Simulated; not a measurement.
# Timings for CH6AsB: HF and r²SCAN

CH6AsB (SMILES [BH][AsH2+]C) has 9 atoms, and is taken here with a charge of +1 and with spin multiplicity 2. A run at the r²SCAN-D4/def2-SVP level (90 basis functions) took 2.5 s, on 2 threads of an Intel Xeon Platinum 8259CL (Cascade Lake). Every run below took under ten seconds.

Neighbour distances include: C–As 1.95 Å, B–As 1.92 Å, As–H 1.48 to 1.49 Å, C–H 1.09 Å. Single points, computed with an electronic-structure code. Settings: unrestricted. Each one ran with 2 threads of an Intel Xeon Platinum 8259CL (Cascade Lake).

| Method | Basis | Energy (hartree) | Wall time | Notes |
| --- | --- | --- | --- | --- |
| r²SCAN-D4 | def2-SVP (90 functions) | −2301.67618 | 2.5 s | no search from other starts |
| HF | STO-3G (34 functions) | −2274.29295 | 0.54 s |  |

No ratio is drawn from the two times, since the runs differ in settings.

The r²SCAN-D4/def2-SVP run was launched with `dft run input.yaml --threads 2 --pin off --max-ram 4350MiB --events-out events.jsonl --progress --plain --runs-dir runs`.

Times are wall-clock times, each measured once on a host shared with other jobs, which makes it rough. The program was a development build of December 2026, and later builds may differ in speed. Unless noted, its times include a search for a lower state from other starts. Results belong to these settings; their convergence is not shown here.
